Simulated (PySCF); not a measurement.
# How long does PBE0 take for C2H14F2GeN4OSi3?

C2H14F2GeN4OSi3 (SMILES CO[SiH]1N[SiH](F)[NH][GeH2][NH][Si](C)(F)N1) has 27 atoms, and is taken here as neutral and with spin multiplicity 1. An NMR calculation at the PBE0/6-31G* level (240 basis functions) needed 89 s in PySCF, on 1 thread of an Arm Neoverse V1. Every run below took under five minutes.

Neighbour distances include: Ge–N 1.81 to 1.82 Å, Si–F 1.62 to 1.63 Å, Si–O 1.62 Å, Si–N 1.72 to 1.73 Å. NMR calculation, run with PySCF 2.14.0 (with in-house routines). Settings: 6-31G* (240 functions); density fitting. PBE0 took 89 s on 1 thread of an Arm Neoverse V1. Result: mean C shielding 171.7 ppm, mean H shielding 29.80 ppm, HOMO–LUMO gap 8.12 eV.

Another geometry was used too. Neighbour distances include: Ge–N 1.86 to 1.87 Å, Si–F 1.60 Å, Si–O 1.60 Å, Si–N 1.73 to 1.77 Å. NMR calculation, computed with PySCF 2.14.0 (with in-house routines). Settings: 6-31G* (240 functions); density fitting. B97-D took 2.1 min on 1 thread of an Arm Neoverse V1. Result: mean C shielding 162.3 ppm, mean H shielding 29.82 ppm, HOMO–LUMO gap 5.88 eV.

Times are wall-clock times, each measured once on a host shared with other jobs, which makes it rough. The results hold for the settings shown, and need not be converged.
